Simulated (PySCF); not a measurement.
# What CAM-B3LYP and PBE0 cost for CH4B3BrO3

CH4B3BrO3 (SMILES CB1OBOB(Br)O1) has 12 atoms, and is taken here as neutral and with spin multiplicity 1. An NMR calculation at the PBE0/pcSseg-1 level (180 basis functions) needed 21 s in PySCF, on 1 thread of an Intel Xeon Platinum 8488C (Sapphire Rapids). Every run below took under a minute.

Neighbour distances include: B–Br 1.91 Å, B–O 1.36 to 1.38 Å, B–C 1.56 Å, C–H 1.10 Å. TDDFT calculation with polarisability, computed with PySCF 2.14.0 (with in-house routines). Settings: def2-SVPD (222 functions); density fitting; continuum solvent, chloroform. CAM-B3LYP (6 singlets) took 39 s on 1 thread of an Intel Xeon Platinum 8488C (Sapphire Rapids). Result: lowest singlet excitation 6.95 eV, HOMO–LUMO gap 10.53 eV.

The geometry is the same as above. NMR calculation, computed with PySCF 2.14.0 (with in-house routines). Settings: pcSseg-1 (180 functions); density fitting; continuum solvent, chloroform. PBE0 took 21 s on 1 thread of an Intel Xeon Platinum 8488C (Sapphire Rapids). Result: mean C shielding 185.2 ppm, mean H shielding 29.60 ppm, HOMO–LUMO gap 8.16 eV.

Each time is the wall time of a single run on a host shared with other jobs, which makes it rough. Results belong to these settings; their convergence is not shown here.
